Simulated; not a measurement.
# Ag7Cu2 at 3 levels of theory: results, times and hardware

Ag7Cu2 has 9 atoms, and is taken here with a charge of +1 and with spin multiplicity 1. A run at the RPA@HSE06/def2-SVP level (279 basis functions) took 38 s, on 6 threads of an Intel Xeon at 2.7 GHz. Every run below took under a minute.

Neighbour distances: Ag–Ag 2.77 to 2.96 Å, Ag–Cu 2.58 to 2.72 Å, Cu–Cu 2.43 Å. Single points, run with an electronic-structure code. Settings: def2-TZVP (370 functions); no search from other starts; core potential. Hardware for each run: 6 threads of an Intel Xeon at 2.7 GHz.
- PBE-D4 (started from an earlier run): 10 s; energy −4309.77145 hartree, HOMO–LUMO gap 1.12 eV
- PBE0-D4: 34 s; energy −4309.59350 hartree, HOMO–LUMO gap 2.21 eV

No cost ratio is given, since the runs differ in settings.

Another geometry was used too. Neighbour distances: Ag–Ag 2.31 to 3.17 Å, Ag–Cu 2.34 to 2.85 Å, Cu–Cu 2.61 Å. The geometry need not be a minimum. Single point, computed with an electronic-structure code. Settings: def2-SVP (279 functions); no search from other starts; scalar-relativistic; core potential. RPA@HSE06 (10 frozen orbitals) took 38 s on 6 threads of an Intel Xeon at 2.7 GHz. Result: energy −4326.84430 hartree, correlation energy −4.12747 hartree.

The RPA@HSE06/def2-SVP run was launched with `dft run in.yaml --threads 6 --pin off --events-out ev --progress --plain --max-ram 7833MiB`.

Each time is the wall time of a single run on a host shared with other jobs, which makes it rough. The times of the program are those of a development build of December 2026. The results hold for the settings shown, and need not be converged.
